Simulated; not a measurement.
# SiHSeCl2 at 11 levels of theory: results, times and hardware

SiHSeCl2 (SMILES Cl[Si](Cl)[SeH]) has 5 atoms, and is taken here as neutral and with spin multiplicity 2. A run at the CCSD(T)/def2-TZVPP level (188 basis functions) took 3.7 min, on 4 threads of an Arm Neoverse V1. Every run below took under five minutes.

Neighbour distances: Si–Se 2.27 Å, Si–Cl 2.05 to 2.06 Å, Se–H 1.47 Å. Single points, computed with an electronic-structure code. Settings: unrestricted. Hardware for each run: 4 threads of an Arm Neoverse V1.

| Method | Basis | Energy (hartree) | Correlation energy (hartree) | Wall time | Notes |
| --- | --- | --- | --- | --- | --- |
| BLYP-D4 | def2-TZVPP (188 functions) | −3612.22094 | – | 2.7 s |  |
| revPBE-D4 | def2-TZVPP (188 functions) | −3611.76855 | – | 2.9 s |  |
| B97M-V | def2-TZVPP (188 functions) | −3611.42566 | – | 12 s |  |
| r²SCAN+rVV10 | def2-TZVPP (188 functions) | −3611.95569 | – | 8.5 s |  |
| HSE06-D4 | def2-TZVPP (188 functions) | −3611.46008 | – | 6.0 s |  |
| PBE0-D4 | def2-TZVPP (188 functions) | −3611.47882 | – | 6.0 s |  |
| r²SCANh-D4 | def2-TZVPP (188 functions) | −3612.07890 | – | 10 s |  |
| B2PLYP | def2-TZVPP (188 functions) | −3611.41710 | – | 6.5 s | 24 frozen orbitals |
| MP2 | def2-QZVPP (329 functions) | −3609.67205 | −1.09542 | 17 s | 24 frozen orbitals |
| RPA@PBE | def2-TZVPP (188 functions) | −3609.63705 | −1.20407 | 5.5 s | 24 frozen orbitals |
| CCSD(T) | def2-TZVPP (188 functions) | −3609.31432 | −0.81940 | 3.7 min | 24 frozen orbitals |

No ratio to BLYP-D4/def2-TZVPP is drawn for the higher levels, because of different settings or searches for a lower state.

The CCSD(T)/def2-TZVPP run was launched with `dft run in.yaml --threads 4 --pin off --events-out ev --progress --plain --max-ram 10444MiB`.

Times are wall-clock times, each measured once on a shared host, where other jobs can slow it. The times of the program are those of a development build of December 2026. Unless noted, its times include a search for a lower state from other starts. Results belong to these settings; their convergence is not shown here.
